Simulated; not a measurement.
# How long does r²SCAN take for C5H11NO?

C5H11NO (SMILES CCCN=COC) has 18 atoms, and is taken here as neutral and with spin multiplicity 1. A run at the r²SCAN-D4/def2-SVP level (153 basis functions) took 2.0 s, on 4 threads of an Arm Neoverse V1. Every run below took under ten seconds.

Neighbour distances: C–O 1.33 to 1.42 Å, C–N 1.26 to 1.44 Å, C–C 1.52 to 1.53 Å, C–H 1.09 to 1.10 Å. Single points, run with an electronic-structure code. Hardware for each run: 4 threads of an Arm Neoverse V1.

| Method | Basis | Energy (hartree) | Wall time | Notes |
| --- | --- | --- | --- | --- |
| r²SCAN-D4 | def2-SVP (153 functions) | −326.67218 | 2.0 s | no search from other starts |
| HF | STO-3G (46 functions) | −320.99451 | 0.20 s |  |

No ratio is drawn from the two times, since the runs differ in settings.

The r²SCAN-D4/def2-SVP run was launched with `dft run input.yaml --threads 4 --pin off --max-ram 8700MiB --events-out events.jsonl --progress --plain --runs-dir runs`.

Each time is the wall time of a single run on a shared host, where other jobs can slow it. The times of the program are those of a development build of December 2026. Unless noted, its times include a search for a lower state from other starts. Results belong to these settings; their convergence is not shown here.
